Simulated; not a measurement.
C2H2OTe: results and run times by method

C2H2OTe has 6 atoms, and is taken here as neutral and with spin multiplicity 1. A run at the CCSD(T)/def2-TZVPP level (171 basis functions) needed 60 s, on 2 threads of an Intel Xeon Platinum 8259CL (Cascade Lake). Every run below took under five minutes.

Neighbour distances: C–Te 2.09 Å, C–O 1.26 to 1.28 Å, Te–H 1.67 Å, C–H 1.11 Å. Single points, run with an electronic-structure code. Settings: def2-TZVPP (171 functions); core potential. Hardware for each run: 2 threads of an Intel Xeon Platinum 8259CL (Cascade Lake).

Method     Energy (hartree)  Correlation energy (hartree)  HOMO–LUMO gap (eV)  Wall time  Notes
PBE-D4     −420.32736        –                             –                   1.9 s
r²SCAN-D4  −420.51764        –                             –                   3.4 s
B3LYP-D4   −420.59252        –                             –                   2.8 s
PBE0-D4    −420.32639        –                             4.37                2.7 s
ωB97M-V    −420.40475        –                             –                   8.0 s
CCSD(T)    −419.60641        −1.02427                      –                   60 s       7 frozen orbitals

At the same numerical settings on the same kind of machine, r²SCAN-D4 took about 1.8 times as long as PBE-D4, ωB97M-V about 4.2 times and CCSD(T) about 31 times.

The CCSD(T) run was launched with:
    dft run in.yaml --threads 2 --pin off --events-out ev --progress --plain --max-ram 4352MiB

Times are wall-clock times, each measured once on a shared host, where other jobs can slow it. The times of the program are those of a development build of December 2026. Unless noted, its times include a search for a lower state from other starts. Results belong to these settings; their convergence is not shown here.
